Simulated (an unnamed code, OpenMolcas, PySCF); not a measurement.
# C2H8GaN at 10 levels of theory: results, times and hardware

C2H8GaN (SMILES [CH3][Ga]([CH3])[NH2]) has 12 atoms, and is taken here as neutral and with spin multiplicity 3, which need not be its ground state. A run at the CCSD(T)/cc-pVDZ level (109 basis functions) needed 7.5 min in the unnamed code, on 1 thread of an Arm Neoverse V1.

Neighbour distances: Ga–N 1.82 Å, Ga–C 1.97 Å, N–H 1.01 Å, C–H 1.09 Å. Single points, computed with the unnamed code. Settings: cc-pVDZ (109 functions); unrestricted. Hardware for each run: 1 thread of an Arm Neoverse V1.

| Method | Energy (hartree) | Correlation energy (hartree) | Wall time | Notes |
| --- | --- | --- | --- | --- |
| BLYP | −2060.41913 | – | 49 s |  |
| PBE | −2059.95465 | – | 44 s |  |
| r²SCAN | −2060.34321 | – | 1.9 min |  |
| HF | −2057.91792 | – | 73 s |  |
| B3LYP | −2060.48242 | – | 62 s |  |
| PBE0 | −2060.01467 | – | 94 s |  |
| MP2 | −2058.44100 | −0.52309 | 69 s | 12 frozen orbitals |
| CCSD(T) | −2058.51755 | −0.59964 | 7.5 min | 12 frozen orbitals |

No ratio to PBE is drawn for the higher levels, because of different settings or searches for a lower state. MP2 gives 87 % of the correlation energy of CCSD(T).

The geometry is the same as above. Single points, run with PySCF 2.14.0. Settings: cc-pVDZ (109 functions); unrestricted. Each one ran with 1 thread of an Intel Xeon 6975P-C (Granite Rapids).

| Method | Energy (hartree) | Dipole (D) | Notes |
| --- | --- | --- | --- |
| ωB97X | −2060.37015 | 0.10 |  |
| B2PLYP | −2059.83601 | – | 12 frozen orbitals |

The geometry is the same as above. Single points, run with OpenMolcas 26.06. Settings: cc-pVDZ (109 functions); unrestricted. Each one ran with 1 thread of an Intel Xeon 6975P-C (Granite Rapids).

| Method | Energy (hartree) | Dipole (D) |
| --- | --- | --- |
| PBE | −2059.94320 | 5.73 |
| r²SCAN | −2060.34055 | 5.65 |
| HF | −2057.91792 | 6.00 |
| PBE0 | −2060.01466 | 5.62 |

The CCSD(T) run was launched with `dft run molecule.yaml --threads 1 --pin off --max-ram 3480MiB --events-out events.jsonl --progress --plain --runs-dir runs`.

Times are wall-clock times, each measured once on a shared host, where other jobs can slow it. The times of the unnamed code are those of a development build of December 2026. Unless noted, its times include a search for a lower state from other starts. The results hold for the settings shown, and need not be converged.
